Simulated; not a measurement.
CH3AlSn at 2 levels of theory: results, times and hardware

CH3AlSn (SMILES [AlH2][CH]=[Sn]) has 6 atoms, and is taken here as neutral and with spin multiplicity 1. A run at the r²SCAN-D4/def2-SVP level (73 basis functions) finished in 1.3 s, on 2 threads of an Arm Neoverse V2.

Neighbour distances: Sn–C 2.03 Å, Al–C 1.96 Å, Al–H 1.56 Å, C–H 1.10 Å. Single points, computed with an electronic-structure code. Hardware for each run: 2 threads of an Arm Neoverse V2.

Method     Basis                    Energy (hartree)  Wall time  Notes
r²SCAN-D4  def2-SVP (73 functions)  −496.48614        1.3 s      no search from other starts; core potential
HF         STO-3G (44 functions)    −6241.32416       0.32 s

No cost ratio is given, since the runs differ in settings.

The r²SCAN-D4/def2-SVP run was launched with:
    dft run input.yaml --threads 2 --pin off --max-ram 4350MiB --events-out events.jsonl --progress --plain --runs-dir runs

Times are wall-clock times, each measured once on a host shared with other jobs, which makes it rough. The program was a development build of December 2026, and later builds may differ in speed. Unless noted, its times include a search for a lower state from other starts. Results belong to these settings; their convergence is not shown here.
